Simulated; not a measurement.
# The cost of calculations on TiAl16O24

The system is a supercell of composition TiAl16O24 with a charge of +1 per cell. A run at the r²SCAN level (41 atoms, 1×1×1 shifted k mesh) finished in 14 s, on one NVIDIA H100 GPU and 2 threads of an AMD EPYC 7R13 (Zen 3). Every run below took under a minute.

Cell: 41 atoms, edges of 5.181, 10.361 and 10.361 Å, angles of 55.3°, 8.54 Å³ per atom. Single points with forces, computed with an electronic-structure code. Settings: a 1×1×1 shifted k mesh; spin-polarised; total moment held. Hardware for each run: one NVIDIA H100 GPU and 2 threads of an AMD EPYC 7R13 (Zen 3).
- LDA (plane waves to 420 eV with PAW (an earlier set)): 12 s; gap 0.06 eV, net moment 1.00 μB
- PBE (plane waves to 550 eV with PAW (an earlier set)): 13 s; gap 0.38 eV, largest force 0.026 eV/Å, net moment 1.00 μB
- r²SCAN (plane waves to 500 eV with PAW (an earlier set)): 14 s; gap 0.92 eV, largest force 0.147 eV/Å, net moment 1.00 μB

No ratio to PBE is drawn for r²SCAN, since the runs differ in settings.

Times are wall-clock times, each measured once on a host shared with other jobs, which makes it rough. Other jobs may have used the GPU too. The program was a development build of December 2026, and later builds may differ in speed. With spin, its times can include a search for a lower state. Gaps lie between the cell's highest filled and lowest empty level on the k mesh. The 1×1×1 mesh is coarse, and a denser one would cost more. Some runs may not have reached the lowest state. Results belong to these settings; their convergence is not shown here.
